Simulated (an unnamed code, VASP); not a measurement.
# LiCl at 10 levels of theory: results, times and hardware

The system is a crystal of composition LiCl. A run at the G₀W₀@PBE level (4 atoms, 6×6×2 k mesh) needed 2.1 min in the unnamed code, on 2 threads of an Intel Xeon 6975P-C (Granite Rapids).

Cell: 4 atoms, space group P6_3/mmc, edges of 3.575, 3.575 and 6.024 Å, angles of 90°, 90° and 120°, 16.67 Å³ per atom. Single points, run with the unnamed code. Settings: no spin polarisation.

| Method | Basis | k mesh | Gap (eV) | Pressure (GPa) | Correlation energy (eV/atom) | Wall time | Hardware | Notes |
| --- | --- | --- | --- | --- | --- | --- | --- | --- |
| PBE | PAW, 420 eV | 6×6×4 | 6.35 | 0.8 | – | 0.91 s | 4 threads, Arm Neoverse N1 | also forces and stress |
| r²SCAN | PAW, 500 eV | 6×6×4 | 7.25 | 0.0 | – | 2.0 s | 2 threads, Arm Neoverse V1 | also forces and stress |
| HSE06 | PAW, 420 eV | 6×6×2 | 7.75 | 0.1 | – | 13 s | 4 threads, Arm Neoverse N1 | also forces and stress |
| PBE0 | PAW, 420 eV | 6×6×4 | 8.47 | 0.0 | – | 2.8 min | 2 threads, Intel Xeon at 2.5 GHz (Skylake/Cascade Lake) | also forces, stress and bands on a path |
| RPA@PBE | norm-conserving potentials, 1034 eV | 6×6×2 | – | – | −7.003 | 9.1 min | 1 × NVIDIA H100 + 2 threads, AMD EPYC 7R13 (Zen 3) | response to 256 eV, extrapolated |
| G₀W₀@HSE06 | PAW, 420 eV | 6×6×2 | 9.43 | – | – | 85 s | 2 threads, Intel Xeon 6975P-C (Granite Rapids) | 250 empty bands; screening to 140 eV; contour deformation |
| G₀W₀@LDA | PAW, 420 eV | 6×6×2 | 8.64 | – | – | 31 s | 2 threads, Intel Xeon 6975P-C (Granite Rapids) | 250 empty bands; screening to 140 eV; contour deformation |
| G₀W₀@PBE | PAW, 420 eV | 6×6×2 | 8.90 | – | – | 2.1 min | 2 threads, Intel Xeon 6975P-C (Granite Rapids) | 460 empty bands; screening to 210 eV; contour deformation |

No ratio to PBE is drawn for the higher levels, since the runs differ in hardware or settings. The gap is 2.12 eV wider with PBE0 than with PBE. The 9.43 eV of G₀W₀@HSE06 is a quasiparticle gap; its starting point has 7.75 eV.

The cell is the same as above. Single points, computed with VASP 6.6.1. Settings: a 6×6×2 k mesh; no spin polarisation.

| Method | Basis | Gap (eV) | Notes |
| --- | --- | --- | --- |
| PBE | PAW (Cl, Li_sv), 520 eV | 6.37 | also forces and stress |
| r²SCAN | PAW (Cl, Li_sv), 520 eV | 7.33 | also forces and stress |
| HSE06 | PAW (Cl, Li_sv), 520 eV | 7.76 | also forces and stress |
| G₀W₀@r²SCAN | PAW (Cl_GW, Li_GW), 500 eV | 9.31 | 258 bands; screening to 140 eV; PRECFOCK = Fast |

From PBE to HSE06 the gap goes from 6.37 to 7.76 eV. The 9.31 eV of G₀W₀@r²SCAN is a quasiparticle gap; its starting point has 7.25 eV.

The starting cell is the same as above. Relaxation of cell and atoms, run with the unnamed code. Settings: plane waves to 420 eV with PAW; a 6×6×4 k mesh; no spin polarisation. HSE06 took 2.6 min on 2 threads of an Intel Xeon at 2.5 GHz (Skylake/Cascade Lake). Result: relaxed volume 16.69 Å³/atom, gap 7.74 eV.

Starting cell: 4 atoms, space group P6_3/mmc, edges of 3.600, 3.600 and 6.071 Å, angles of 90°, 90° and 120°, 17.04 Å³ per atom. Relaxations of cell and atoms, computed with the unnamed code. Settings: a 12×12×4 k mesh; no spin polarisation. Each run used 2 threads of an Intel Xeon at 2.5 GHz (Skylake/Cascade Lake).

| Method | Basis | Relaxed volume (Å³/atom) | Gap (eV) | Wall time |
| --- | --- | --- | --- | --- |
| PBEsol | PAW, 420 eV | 16.21 | 6.31 | 14 s |
| r²SCAN | PAW, 500 eV | 16.67 | 7.25 | 29 s |

No cost ratio is given, since the runs differ in settings.

The G₀W₀@PBE run was launched with `dft run input.yaml --threads 2 --pin off --max-ram 3686MiB --backend cpu --events-out ev --progress --plain --runs-dir out`.

Each time is the wall time of a single run on a host shared with other jobs, which makes it rough. Other jobs may have used the GPU too. The times of the unnamed code are those of a development build of December 2026. Gaps are read on the k mesh, which can miss the band edges. The results hold for the settings shown, and need not be converged.
